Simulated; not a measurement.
# ZrNH3Cl4 at 2 levels of theory: results, times and hardware

ZrNH3Cl4 has 9 atoms, and is taken here as neutral and with spin multiplicity 1. A geometry optimisation at the B3LYP/def2-SVP level (132 basis functions) took 29 s, on 4 threads of an Arm Neoverse V1.

Neighbour distances at the start: Zr–Cl 2.35 Å, Zr–N 2.15 Å, Cl–H 1.34 Å, N–H 1.02 Å. No bond of normal length joins ZrNH2Cl3 and HCl, which come within 2.25 Å. Geometry optimisation, run with an electronic-structure code. Settings: def2-SVP (132 functions); core potential. B3LYP took 29 s on 4 threads of an Arm Neoverse V1. Result: energy −1944.15758 hartree, dipole 2.99 D.

Neighbour distances at the start: Zr–Cl 2.36 Å, Zr–N 2.14 Å, Cl–H 1.32 Å, N–H 1.01 Å. No bond of normal length joins ZrNH2Cl3 and HCl, which come within 2.26 Å. Geometry optimisation, run with an electronic-structure code. Settings: def2-SVP (132 functions); core potential. HF took 16 s on 4 threads of an Intel Xeon 6975P-C (Granite Rapids). Result: energy −1940.40617 hartree, dipole 3.32 D.

The B3LYP run was launched with `dft run input.yaml --threads 4 --pin off --max-ram 5120MiB --backend cpu --events-out ev --progress --plain --runs-dir out`.

Each time is the wall time of a single run on a shared host, where other jobs can slow it. The program was a development build of December 2026, and later builds may differ in speed. Unless noted, its times include a search for a lower state from other starts. Results belong to these settings; their convergence is not shown here.
